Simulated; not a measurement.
# B2H4O4: results and run times by method

B2H4O4 has 10 atoms, and is taken here as neutral and with spin multiplicity 1. A run at the CCSD(T)/def2-TZVPP level (242 basis functions) needed 18 s, on one NVIDIA H100 GPU and 2 threads of an AMD EPYC 7R13 (Zen 3), building on an earlier run. Every run below took under a minute.

Neighbour distances: B–O 1.37 to 1.38 Å, B–B 1.73 Å, O–H 0.97 to 0.98 Å. Single points, computed with an electronic-structure code. Settings: no search from other starts.

| Method | Basis | Energy (hartree) | Correlation energy (hartree) | HOMO–LUMO gap (eV) | Dipole (D) | Wall time | Hardware | Notes |
| --- | --- | --- | --- | --- | --- | --- | --- | --- |
| PBE-D4 | def2-TZVP (210 functions) | −352.97197 | – | 5.20 | 5.10 | 3.2 s | 2 threads, AMD EPYC 7R13 (Zen 3) | started from an earlier run; also forces |
| revPBE-D4 | def2-TZVP (210 functions) | −353.26506 | – | 5.24 | – | 2.7 s | 2 threads, AMD EPYC 7R13 (Zen 3) | started from an earlier run |
| r²SCAN-D4 | def2-TZVP (210 functions) | −353.18531 | – | 5.72 | – | 4.1 s | 2 threads, AMD EPYC 7R13 (Zen 3) | started from an earlier run |
| HF | 6-31G (62 functions) | −351.19711 | – | 14.96 | – | 0.45 s | 2 threads, AMD EPYC 7R13 (Zen 3) |  |
| PBE0-D4 | def2-TZVP (210 functions) | −352.97732 | – | 7.63 | – | 3.7 s | 2 threads, AMD EPYC 7R13 (Zen 3) | started from an earlier run |
| ωB97M-V | def2-TZVP (210 functions) | −353.25815 | – | 11.88 | – | 8.5 s | 2 threads, AMD EPYC 7R13 (Zen 3) | started from an earlier run |
| ωB97X-V | def2-TZVP (210 functions) | −353.24720 | – | 12.34 | – | 8.5 s | 2 threads, AMD EPYC 7R13 (Zen 3) | started from an earlier run |
| MP2 | def2-TZVP (210 functions) | −352.65080 | −1.13766 | – | – | 3.8 s | 2 threads, AMD EPYC 7R13 (Zen 3) | 6 frozen orbitals; started from an earlier run |
| RPA@PBE | def2-TZVP (210 functions) | −353.19102 | −1.74520 | – | – | 6.5 s | 2 threads, AMD EPYC 7R13 (Zen 3) | 6 frozen orbitals; started from an earlier run |
| CCSD(T) | def2-TZVPP (242 functions) | −352.72842 | −1.20952 | – | – | 18 s | 1 × NVIDIA H100 + 2 threads, AMD EPYC 7R13 (Zen 3) | 6 frozen orbitals; started from an earlier run |

No ratio to PBE-D4/def2-TZVP is drawn for the higher levels, since the runs differ in hardware or settings. A busy host probably lengthened the run of CCSD(T)/def2-TZVPP.

The CCSD(T)/def2-TZVPP run was launched with `dft run in.yaml --threads 2 --pin off --events-out ev --progress --plain --max-ram 32768MiB --backend cuda --devices 0, --max-vram 18GiB`.

Each time is the wall time of a single run on a shared host, where other jobs can slow it. Other jobs may have used the GPU too. The times of the program are those of a development build of December 2026. Results belong to these settings; their convergence is not shown here.
